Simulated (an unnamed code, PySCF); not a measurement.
# Timings for C4H5PS: r²SCAN, CCSD(T) and more

C4H5PS (SMILES Cc1cpcs1) has 11 atoms, and is taken here as neutral and with spin multiplicity 1. A run at the CCSD(T)/def2-SVP level (117 basis functions) needed 17 s in the unnamed code, on 2 threads of an Intel Xeon at 2.7 GHz.

Neighbour distances: C–S 1.72 to 1.74 Å, C–P 1.73 to 1.78 Å, C–C 1.38 to 1.50 Å, C–H 1.10 to 1.11 Å. Single points, computed with the unnamed code. Each run used 2 threads of an Intel Xeon at 2.7 GHz.
- MP2 (def2-TZVPP, 278 functions; 14 frozen orbitals): 16 s; energy −893.68313 hartree, correlation energy −0.97845 hartree
- CCSD(T) (def2-SVP, 117 functions; 14 frozen orbitals): 17 s; energy −893.14813 hartree, correlation energy −0.87307 hartree

No cost ratio is given, since the runs differ in settings.

Another geometry was used too. Neighbour distances: C–S 1.71 to 1.73 Å, C–P 1.70 to 1.77 Å, C–C 1.35 to 1.49 Å, C–H 1.08 to 1.09 Å. NMR calculation with field gradients, computed with PySCF 2.14.0 (with in-house routines). Settings: pcSseg-1 (141 functions); density fitting; PBE0. Result: mean C shielding 61.2 ppm, mean H shielding 26.67 ppm, HOMO–LUMO gap 5.48 eV.

Neighbour distances: C–S 1.71 to 1.73 Å, C–P 1.70 to 1.77 Å, C–C 1.35 to 1.49 Å, C–H 1.08 to 1.09 Å. Single point, run with the unnamed code. Settings: def2-SVP (117 functions); no search from other starts. r²SCAN-D4 took 3.3 s on 2 threads of an Intel Xeon at 2.7 GHz. Result: energy −894.48276 hartree.

The CCSD(T)/def2-SVP run was launched with `dft run input.yaml --threads 2 --pin off --max-ram 4350MiB --events-out events.jsonl --progress --plain --runs-dir runs`.

Times are wall-clock times, each measured once on a shared host, where other jobs can slow it. The times of the unnamed code are those of a development build of December 2026. Unless noted, its times include a search for a lower state from other starts. Results belong to these settings; their convergence is not shown here.
